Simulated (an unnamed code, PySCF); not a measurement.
# C4H7O: results and run times by method

C4H7O has 12 atoms, and is taken here with a charge of +1 and with spin multiplicity 1. A run at the PBE0/def2-TZVPD level (251 basis functions) finished in 5.7 s in the unnamed code, on 2 threads of an Intel Xeon at 2.5 GHz (Skylake/Cascade Lake).

Neighbour distances: C–O 1.23 Å, C–C 1.44 to 1.48 Å, C–H 1.10 to 1.12 Å. Single point, computed with the unnamed code. Settings: def2-TZVPD (251 functions). PBE0 took 5.7 s on 2 threads of an Intel Xeon at 2.5 GHz (Skylake/Cascade Lake). Result: energy −231.31340 hartree.

Another geometry was used too. Neighbour distances: C–O 1.19 Å, C–C 1.44 to 1.53 Å, C–H 1.10 to 1.12 Å. Single point, computed with PySCF 2.14.0 (with in-house routines). Settings: def2-TZVP (197 functions); density fitting; ωB97X-D3(BJ). Result: energy −231.69390 hartree, HOMO–LUMO gap 8.55 eV.

The PBE0/def2-TZVPD run was launched with `dft run input.yaml --threads 2 --pin off --max-ram 4350MiB --events-out events.jsonl --progress --plain --runs-dir runs`.

Times are wall-clock times, each measured once on a host shared with other jobs, which makes it rough. The times of the unnamed code are those of a development build of December 2026. Unless noted, its times include a search for a lower state from other starts. Results belong to these settings; their convergence is not shown here.
